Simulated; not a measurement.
# CH5AlNO at 4 levels of theory: results, times and hardware

CH5AlNO (SMILES [CH2][NH][AlH][OH]) has 9 atoms, and is taken here as neutral and with spin multiplicity 2. A run at the CCSD(T)/def2-SVP level (85 basis functions) finished in 9.0 s, on 2 threads of an Arm Neoverse V2. Every run below took under ten seconds.

Neighbour distances include: Al–O 1.71 Å, Al–N 1.80 Å, C–N 1.39 Å, Al–H 1.56 Å. Single points, run with an electronic-structure code. Settings: unrestricted. Each one ran with 2 threads of an Arm Neoverse V2.
- MP2 (def2-TZVPP, 205 functions; 8 frozen orbitals): 3.6 s; energy −412.81610 hartree, correlation energy −0.68015 hartree
- CCSD(T) (def2-SVP, 85 functions; 8 frozen orbitals): 9.0 s; energy −412.43041 hartree, correlation energy −0.58951 hartree

No cost ratio is given, since the runs differ in settings.

Another geometry was used too. Neighbour distances include: Al–O 1.67 Å, Al–N 1.94 Å, C–N 1.28 Å, Al–H 1.55 Å. Single point, run with an electronic-structure code. Settings: def2-TZVPD (202 functions); unrestricted; no search from other starts. PBE0 took 3.6 s on 2 threads of an Arm Neoverse V2. Result: energy −413.29926 hartree.

Another geometry was used too. Neighbour distances include: Al–O 1.64 Å, Al–N 1.83 Å, C–N 1.37 Å, Al–H 1.51 Å. Single point, run with an electronic-structure code. Settings: def2-SVP (85 functions); unrestricted; no search from other starts. r²SCAN-D4 took 1.9 s on 2 threads of an Arm Neoverse V2. Result: energy −413.20910 hartree.

The CCSD(T)/def2-SVP run was launched with `dft run input.yaml --threads 2 --pin off --max-ram 4350MiB --events-out events.jsonl --progress --plain --runs-dir runs`.

Times are wall-clock times, each measured once on a host shared with other jobs, which makes it rough. The program was a development build of December 2026, and later builds may differ in speed. Unless noted, its times include a search for a lower state from other starts. Results belong to these settings; their convergence is not shown here.
